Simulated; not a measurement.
# MgHOF at 3 levels of theory: results, times and hardware

The system is a crystal of composition MgHOF. A run at the PBE0 level (16 atoms, 2×4×4 k mesh) finished in 31 s, on 6 threads of an AMD EPYC 9R45 (Zen 5).

Starting cell: 16 atoms, space group Pnma, edges of 10.130, 3.072 and 4.676 Å, angles of 90°, 9.10 Å³ per atom. Relaxations of cell and atoms, run with an electronic-structure code. Settings: no spin polarisation.
- PBE-D3(BJ) (plane waves to 420 eV with PAW; 2×6×4 mesh; also fields on a grid): 63 s on 4 threads of an Intel Xeon at 2.5 GHz (Skylake/Cascade Lake); relaxed volume 9.10 Å³/atom, gap 4.90 eV
- r²SCAN (plane waves to 500 eV with PAW (an earlier set); 2×8×6 mesh): 20 s on 6 threads of an AMD EPYC 9R45 (Zen 5); relaxed volume 8.99 Å³/atom, gap 5.72 eV

No ratio is drawn from the two times, since the runs differ in hardware and settings.

Another cell: 16 atoms, space group Pnma, edges of 10.108, 3.086 and 4.613 Å, angles of 90°, 8.99 Å³ per atom. Single point with forces, stress, DOS, Bader charges, populations and fields on a grid, run with an electronic-structure code. Settings: plane waves to 420 eV with PAW (an earlier set); a 2×4×4 k mesh; no spin polarisation. PBE0 took 31 s on 6 threads of an AMD EPYC 9R45 (Zen 5). Result: gap 7.63 eV, pressure 0.4 GPa, largest force 0.158 eV/Å.

The PBE0 run was launched with `dft run input.yaml --threads 6 --pin off --max-ram 14336MiB --backend cpu --events-out ev --progress --plain --runs-dir out`.

Times are wall-clock times, each measured once on a host shared with other jobs, which makes it rough. The program was a development build of December 2026, and later builds may differ in speed. Gaps are read on the k mesh, which can miss the band edges. Results belong to these settings; their convergence is not shown here.
